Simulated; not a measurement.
# MgSnCl4: results and run times by method

The system is a crystal of composition MgSnCl4. A relaxation of cell and atoms at the r²SCAN+rVV10 level (6 atoms, 6×6×4 k mesh) needed 3.3 min, on 2 threads of an Arm Neoverse V1. Every run below took under five minutes.

Starting cell: 6 atoms, space group C2/m, edges of 7.353, 7.353 and 6.957 Å, angles of 116.6°, 116.6° and 30.1°, 27.86 Å³ per atom. Relaxation of cell and atoms, run with an electronic-structure code. Settings: plane waves to 500 eV with PAW; a 6×6×4 k mesh; no spin polarisation. r²SCAN+rVV10 took 3.3 min on 2 threads of an Arm Neoverse V1. Result: relaxed volume 25.92 Å³/atom, gap 2.91 eV.

Starting cell: 6 atoms, space group C2/m, edges of 7.327, 7.327 and 6.790 Å, angles of 117.5°, 117.5° and 30.7°, 27.28 Å³ per atom. Relaxation of cell and atoms, run with an electronic-structure code. Settings: plane waves to 420 eV with PAW; a 6×6×4 k mesh; no spin polarisation. PBEsol took 49 s on 2 threads of an Arm Neoverse V1. Result: relaxed volume 27.86 Å³/atom, gap 2.65 eV.

The r²SCAN+rVV10 run was launched with `dft run input.yaml --threads 2 --pin off --max-ram 2211MiB --backend cpu --events-out ev --progress --plain --runs-dir out`.

Times are wall-clock times, each measured once on a shared host, where other jobs can slow it. The program was a development build of December 2026, and later builds may differ in speed. Gaps are read on the k mesh, which can miss the band edges. Results belong to these settings; their convergence is not shown here.
